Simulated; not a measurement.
What PBE and CCSD(T) cost for CH5B2O

CH5B2O (SMILES BB1C[OH+]1) has 9 atoms, and is taken here with a charge of +1 and with spin multiplicity 1. A run at the CCSD(T)/def2-TZVPP level (194 basis functions) needed 17 s, on 2 threads of an Intel Xeon 6975P-C (Granite Rapids). Every run below took under a minute.

Neighbour distances include: C–O 1.54 Å, B–O 1.46 Å, B–C 1.51 Å, B–B 1.65 Å. Single points, computed with an electronic-structure code. Settings: def2-TZVPP (194 functions). Each one ran with 2 threads of an Intel Xeon 6975P-C (Granite Rapids).

Method     Energy (hartree)  Correlation energy (hartree)  HOMO–LUMO gap (eV)  Wall time  Notes
PBE-D4     −165.51852        –                             –                   1.1 s
r²SCAN-D4  −165.64097        –                             –                   1.6 s
B3LYP-D4   −165.76048        –                             –                   1.6 s
PBE0-D4    −165.53815        –                             7.44                1.6 s
ωB97M-V    −165.66655        –                             –                   3.7 s
CCSD(T)    −165.38093        −0.63094                      –                   17 s       4 frozen orbitals

On like hardware and at like settings, r²SCAN-D4 took about 1.5 times as long as PBE-D4, ωB97M-V about 3.4 times and CCSD(T) about 15 times.

The CCSD(T) run was launched with:
    dft run in.yaml --threads 2 --pin off --events-out ev --progress --plain --max-ram 4352MiB

Times are wall-clock times, each measured once on a shared host, where other jobs can slow it. The times of the program are those of a development build of December 2026. Unless noted, its times include a search for a lower state from other starts. Results belong to these settings; their convergence is not shown here.
